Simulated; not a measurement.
# How long does CCSD(T) take for C2H7FOSi?

C2H7FOSi has 12 atoms, and is taken here as neutral and with spin multiplicity 1. A run at the CCSD(T)/def2-TZVPP level (264 basis functions) needed 69 s, on 8 threads of an Intel Xeon Platinum 8259CL (Cascade Lake). Every run below took under five minutes.

Neighbour distances include: Si–O 1.65 Å, Si–C 1.83 to 1.84 Å, C–O 1.47 Å, Si–H 1.48 Å. No bond of normal length joins C2H6OSi and HF, which come within 2.06 Å. The geometry need not be a minimum. Single points, run with an electronic-structure code. Each run used 8 threads of an Intel Xeon Platinum 8259CL (Cascade Lake).

| Method | Basis | Energy (hartree) | Correlation energy (hartree) | HOMO–LUMO gap (eV) | Wall time | Notes |
| --- | --- | --- | --- | --- | --- | --- |
| BLYP-D4 | def2-TZVPP (264 functions) | −545.04986 | – | – | 1.6 s |  |
| PBE-D4 | def2-TZVPP (264 functions) | −544.67428 | – | – | 1.6 s |  |
| B97M-V | def2-TZVPP (264 functions) | −544.96937 | – | – | 4.5 s |  |
| r²SCAN-D4 | def2-TZVPP (264 functions) | −544.95076 | – | – | 2.6 s |  |
| HF | STO-3G (36 functions) | −536.28718 | – | – | 0.15 s |  |
| B3LYP-D4 | def2-TZVPP (264 functions) | −545.14244 | – | – | 2.1 s |  |
| PBE0-D4 | def2-TZVPP (264 functions) | −544.71178 | – | 7.73 | 2.1 s |  |
| ωB97M-V | def2-TZVPP (264 functions) | −544.98444 | – | – | 4.7 s |  |
| PBE-QIDH | def2-TZVPP (264 functions) | −544.58800 | – | – | 3.8 s | 9 frozen orbitals |
| MP2 | def2-QZVPP (508 functions) | −544.22851 | −1.05575 | – | 15 s | 9 frozen orbitals |
| RPA@PBE | def2-TZVPP (264 functions) | −544.66615 | −1.57546 | – | 3.9 s | 9 frozen orbitals |
| CCSD(T) | def2-TZVPP (264 functions) | −544.20363 | −1.05215 | – | 69 s | 9 frozen orbitals |

With matching settings and hardware, PBE-QIDH/def2-TZVPP took about 2.4 times as long as PBE-D4/def2-TZVPP, RPA@PBE/def2-TZVPP about 2.4 times and CCSD(T)/def2-TZVPP about 43 times. No ratio to PBE-D4/def2-TZVPP is drawn for MP2/def2-QZVPP, since the runs differ in settings.

The CCSD(T)/def2-TZVPP run was launched with `dft run in.yaml --threads 8 --pin off --events-out ev --progress --plain --max-ram 19148MiB`.

Times are wall-clock times, each measured once on a host shared with other jobs, which makes it rough. The program was a development build of December 2026, and later builds may differ in speed. Unless noted, its times include a search for a lower state from other starts. Results belong to these settings; their convergence is not shown here.
